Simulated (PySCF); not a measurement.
C6H7NOSSi at 2 levels of theory: results, times and hardware

C6H7NOSSi (SMILES [SiH3]Oc1csc2cc[nH]c12) has 17 atoms, and is taken here as neutral and with spin multiplicity 1. An NMR calculation at the PBE0/pcSseg-1 level (219 basis functions) needed 54 s in PySCF, on 1 thread of an Arm Neoverse V2. Every run below took under five minutes.

Neighbour distances include: Si–O 1.63 Å, C–S 1.73 to 1.74 Å, C–O 1.35 Å, C–N 1.36 to 1.37 Å. NMR calculation with field gradients and fields on a grid, run with PySCF 2.14.0 (with in-house routines). Settings: pcSseg-1 (219 functions); density fitting. PBE0 took 54 s on 1 thread of an Arm Neoverse V2. Result: mean C shielding 62.5 ppm, mean H shielding 25.61 ppm, HOMO–LUMO gap 5.72 eV.

Another geometry was used too. Neighbour distances include: Si–O 1.68 Å, C–S 1.73 to 1.74 Å, C–O 1.35 Å, C–N 1.37 Å. TDDFT calculation with polarisability, run with PySCF 2.14.0 (with in-house routines). Settings: def2-SVPD (270 functions); density fitting; continuum solvent, chloroform. ωB97X-D (6 singlets) took 2.5 min on 1 thread of an Intel Xeon at 2.5 GHz. Result: lowest singlet excitation 5.12 eV, HOMO–LUMO gap 9.04 eV.

Each time is the wall time of a single run on a shared host, where other jobs can slow it. The results hold for the settings shown, and need not be converged.
